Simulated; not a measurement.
Timings for CH12GaGe2NOSn: BLYP, CCSD(T) and more

CH12GaGe2NOSn has 19 atoms, and is taken here as neutral and with spin multiplicity 1. A run at the CCSD(T)/def2-TZVPP level (455 basis functions) finished in 68 s, on one NVIDIA H100 GPU and 4 threads of an AMD EPYC 7R13 (Zen 3). Every run below took under five minutes.

Neighbour distances include: Sn–Ge 2.61 Å, Ga–Ge 2.46 Å, Ge–O 1.86 Å, Ge–N 1.80 to 1.88 Å. Single points, run with an electronic-structure code. Settings: core potential. Each one ran with one NVIDIA H100 GPU and 4 threads of an AMD EPYC 7R13 (Zen 3).

Method      Basis                       Energy (hartree)  Correlation energy (hartree)  HOMO–LUMO gap (eV)  Dipole (D)  Wall time  Notes
BLYP-D4     def2-TZVPP (455 functions)  −6468.66092       –                             3.52                –           2.5 s
revPBE-D4   def2-TZVPP (455 functions)  −6468.14260       –                             3.59                –           2.3 s
B97M-V      def2-TZVPP (455 functions)  −6467.40951       –                             4.00                –           3.6 s
r²SCAN-D4   def2-TZVPP (455 functions)  −6468.53926       –                             4.01                3.72        2.9 s      also forces
HSE06-D4    def2-TZVPP (455 functions)  −6467.60871       –                             4.76                –           2.8 s
PBE0-D4     def2-TZVPP (455 functions)  −6467.62073       –                             5.52                –           4.2 s
r²SCANh-D4  def2-TZVPP (455 functions)  −6468.49286       –                             4.74                –           3.1 s
PBE-QIDH    def2-TZVPP (455 functions)  −6466.39999       –                             –                   –           6.0 s      34 frozen orbitals
MP2         def2-QZVPP (880 functions)  −6464.49593       −2.75628                      –                   –           9.0 s      34 frozen orbitals
RPA@PBE     def2-TZVPP (455 functions)  −6464.16252       −2.70620                      –                   –           3.7 s      34 frozen orbitals
CCSD(T)     def2-TZVPP (455 functions)  −6463.43360       −1.82778                      –                   –           68 s       34 frozen orbitals

No ratio to BLYP-D4/def2-TZVPP is drawn for the higher levels, because of different settings or a GPU on a shared host.

The CCSD(T)/def2-TZVPP run was launched with:
    dft run in.yaml --threads 4 --pin off --events-out ev --progress --plain --max-ram 63488MiB --backend cuda --devices 0, --max-vram 37GiB

Each time is the wall time of a single run on a host shared with other jobs, which makes it rough. Other jobs may have used the GPU too. The program was a development build of December 2026, and later builds may differ in speed. Unless noted, its times include a search for a lower state from other starts. Results belong to these settings; their convergence is not shown here.
